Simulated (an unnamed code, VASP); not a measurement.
# How long does HSE06 take for Au2PbP2?

The system is a crystal of composition Au2PbP2. A run at the HSE06 level (10 atoms, 4×2×1 k mesh) needed 20 min in VASP, with 1 MPI rank on an Intel Xeon Platinum 8375C (Ice Lake).

Starting cell: 10 atoms, space group Cmcm, edges of 5.954, 5.954 and 11.225 Å, angles of 90°, 90° and 147.9°, 21.14 Å³ per atom. Relaxation of cell and atoms, computed with the unnamed code. Settings: plane waves to 420 eV with PAW; a 12×12×4 k mesh; no spin polarisation; PBE. Result: relaxed volume 21.64 Å³/atom, no gap.

Another cell: 10 atoms, space group Cmcm, edges of 3.234, 5.907 and 11.210 Å, angles of 90°, 90° and 74.1°, 20.60 Å³ per atom. Single point with forces and stress, computed with VASP 6.6.1. Settings: plane waves to 400 eV with PAW (Au, P, Pb_d); a 4×2×1 k mesh; no spin polarisation; symmetry off. HSE06 (PRECFOCK = Fast) took 20 min with 1 MPI rank on an Intel Xeon Platinum 8375C (Ice Lake). Result: no gap, pressure 1.9 GPa, largest force 0.392 eV/Å.

The time of HSE06 includes a first step with PBE, which took 46 s.

Each step of the HSE06 run was launched with `mpirun -np 1 vasp_std > vasp.out`.

Times are wall-clock times, each measured once on a shared host, where other jobs can slow it. The unnamed code was a development build of December 2026. The 4×2×1 mesh is coarse, and a denser one would cost more. Results belong to these settings; their convergence is not shown here.
